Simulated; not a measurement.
# The cost of calculations on C10H13Rh

C10H13Rh has 24 atoms, and is taken here as neutral and with spin multiplicity 3, which need not be its ground state. A run at the ωB97X-V/def2-SVPD level (338 basis functions) finished in 67 s, on one NVIDIA H100 GPU and 2 threads of an AMD EPYC 7R13 (Zen 3). Every run below took under five minutes.

Neighbour distances: Rh–C 2.11 to 2.29 Å, C–C 1.43 to 1.50 Å, C–H 1.10 to 1.11 Å. Single point, run with an electronic-structure code. Settings: def2-SVPD (338 functions); restricted open-shell; core potential. ωB97X-V took 67 s on one NVIDIA H100 GPU and 2 threads of an AMD EPYC 7R13 (Zen 3). Result: energy −498.93208 hartree.

The starting geometry is the same as above. Geometry optimisation, computed with an electronic-structure code. Settings: def2-SVP (236 functions); unrestricted; no search from other starts; core potential. PBE-D4 took 31 s on one NVIDIA H100 GPU and 2 threads of an AMD EPYC 7R13 (Zen 3). Result: energy −498.64938 hartree, dipole 0.67 D.

The ωB97X-V/def2-SVPD run was launched with `dft run in.yaml --threads 2 --pin off --events-out ev --progress --plain --max-ram 22528MiB --backend cuda --devices 0, --max-vram 18GiB`.

Each time is the wall time of a single run on a host shared with other jobs, which makes it rough. Other jobs may have used the GPU too. The program was a development build of December 2026, and later builds may differ in speed. Unless noted, its times include a search for a lower state from other starts. The results hold for the settings shown, and need not be converged.
